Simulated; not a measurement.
# How long does r²SCAN take for MgS3?

The system is a crystal of composition MgS3. A run at the r²SCAN level (4 atoms, 12×12×12 k mesh) finished in 3.2 min, on 1 thread of an Intel Xeon at 2.5 GHz (Skylake/Cascade Lake). Every run below took under ten minutes.

Cell: 4 atoms, space group Imm2, edges of 6.232 Å, angles of 145°, 55° and 138.9°, 22.64 Å³ per atom. Single points with forces and stress, computed with an electronic-structure code. Settings: a 12×12×12 k mesh; no spin polarisation. Hardware for each run: 1 thread of an Intel Xeon at 2.5 GHz (Skylake/Cascade Lake).
- PBE (plane waves to 420 eV with PAW; also bands on a path, DOS, Bader charges, populations and fields on a grid): 7.4 min; gap 0.56 eV, pressure 0.0 GPa, largest force 0.006 eV/Å
- r²SCAN (plane waves to 500 eV with PAW): 3.2 min; gap 0.81 eV, pressure −1.3 GPa, largest force 0.263 eV/Å

No ratio is drawn from the two times, since the runs differ in settings.

The r²SCAN run was launched with `dft run input.yaml --threads 1 --pin off --max-ram 2560MiB --backend cpu --events-out ev --progress --plain --runs-dir out`.

Each time is the wall time of a single run on a shared host, where other jobs can slow it. The program was a development build of December 2026, and later builds may differ in speed. Gaps are read on the k mesh, which can miss the band edges. Results belong to these settings; their convergence is not shown here.
